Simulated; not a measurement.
# The cost of calculations on C3H5FO2

C3H5FO2 (SMILES O=CCOCF) has 11 atoms, and is taken here as neutral and with spin multiplicity 1. A run at the CCSD(T)/def2-TZVPP level (256 basis functions) needed 3.9 min, on 4 threads of an Arm Neoverse V1. Every run below took under five minutes.

Neighbour distances: C–F 1.38 Å, C–O 1.20 to 1.40 Å, C–C 1.51 Å, C–H 1.09 to 1.11 Å. Single points, run with an electronic-structure code. Each one ran with 4 threads of an Arm Neoverse V1.

| Method | Basis | Energy (hartree) | Correlation energy (hartree) | HOMO–LUMO gap (eV) | Dipole (D) | Wall time | Notes |
| --- | --- | --- | --- | --- | --- | --- | --- |
| PBE-D4 | def2-TZVPP (256 functions) | −367.34632 | – | 3.89 | 1.75 | 2.4 s | also forces |
| r²SCAN-D4 | def2-TZVPP (256 functions) | −367.55942 | – | 4.44 | 1.83 | 4.2 s | also forces |
| PBE0-D4 | def2-TZVPP (256 functions) | −367.35220 | – | 6.67 | – | 2.6 s |  |
| ωB97M-V | def2-TZVPP (256 functions) | −367.62413 | – | 11.42 | 1.89 | 10 s | also forces |
| ωB97X-V | def2-TZVPP (256 functions) | −367.62644 | – | 11.57 | – | 7.5 s |  |
| B2PLYP | def2-TZVPP (256 functions) | −367.48911 | – | – | – | 6.0 s | 6 frozen orbitals |
| MP2 | def2-QZVPP (492 functions) | −367.12002 | −1.29594 | – | – | 25 s | 6 frozen orbitals |
| CCSD(T) | def2-TZVPP (256 functions) | −367.08299 | −1.27542 | – | – | 3.9 min | 6 frozen orbitals |

At the same numerical settings on the same kind of machine, r²SCAN-D4/def2-TZVPP took about 1.7 times as long as PBE-D4/def2-TZVPP, and ωB97M-V/def2-TZVPP about 4.2 times. No ratio to PBE-D4/def2-TZVPP is drawn for the other higher levels, since the runs differ in settings.

The CCSD(T)/def2-TZVPP run was launched with `dft run in.yaml --threads 4 --pin off --events-out ev --progress --plain --max-ram 10444MiB`.

Times are wall-clock times, each measured once on a host shared with other jobs, which makes it rough. The program was a development build of December 2026, and later builds may differ in speed. Unless noted, its times include a search for a lower state from other starts. Results belong to these settings; their convergence is not shown here.
